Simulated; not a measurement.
# How long does CCSD(T) take for MgCl2?

MgCl2 has 3 atoms, and is taken here as neutral and with spin multiplicity 5, which need not be its ground state. A run at the CCSD(T)/def2-TZVPP level (116 basis functions) finished in 12 s, on 4 threads of an Arm Neoverse N1, building on an earlier run.

No bond of normal length joins Mg, Cl and Cl, which come within 3.12 Å. Single points, run with an electronic-structure code. Settings: unrestricted; no search from other starts. Each one ran with 4 threads of an Arm Neoverse N1.

| Method | Basis | Energy (hartree) | Correlation energy (hartree) | Wall time | Notes |
| --- | --- | --- | --- | --- | --- |
| LDA | def2-TZVP (106 functions) | −1116.32309 | – | 5.0 s | started from an earlier run |
| PBE-D4 | def2-TZVP (106 functions) | −1119.77663 | – | 3.1 s | started from an earlier run |
| B97M-V | def2-TZVP (106 functions) | −1119.97606 | – | 16 s | started from an earlier run |
| r²SCAN-D4 | def2-TZVP (106 functions) | −1120.19103 | – | 9.5 s | started from an earlier run |
| HF | STO-3G (27 functions) | −1105.89210 | – | 0.25 s |  |
| BHLYP-D4 | def2-TZVP (106 functions) | −1120.29212 | – | 4.4 s | started from an earlier run |
| CAM-B3LYP-D4 | def2-TZVP (106 functions) | −1120.30755 | – | 4.8 s | started from an earlier run |
| r²SCANh-D4 | def2-TZVP (106 functions) | −1120.18837 | – | 10 s | started from an earlier run |
| MP2 | def2-TZVP (106 functions) | −1118.97188 | −0.47974 | 1.0 s | 11 frozen orbitals; started from an earlier run |
| RPA@PBE | def2-TZVP (106 functions) | −1119.31302 | −0.85016 | 3.5 s | 11 frozen orbitals; started from an earlier run |
| CCSD(T) | def2-TZVPP (116 functions) | −1119.04570 | −0.55346 | 12 s | 11 frozen orbitals; started from an earlier run |

No ratio to PBE-D4/def2-TZVP is drawn for the higher levels, because of different settings or a start from an earlier run.

The CCSD(T)/def2-TZVPP run was launched with `dft run in.yaml --threads 4 --pin off --events-out ev --progress --plain --max-ram 3916MiB`.

Each time is the wall time of a single run on a shared host, where other jobs can slow it. The program was a development build of December 2026, and later builds may differ in speed. Results belong to these settings; their convergence is not shown here.
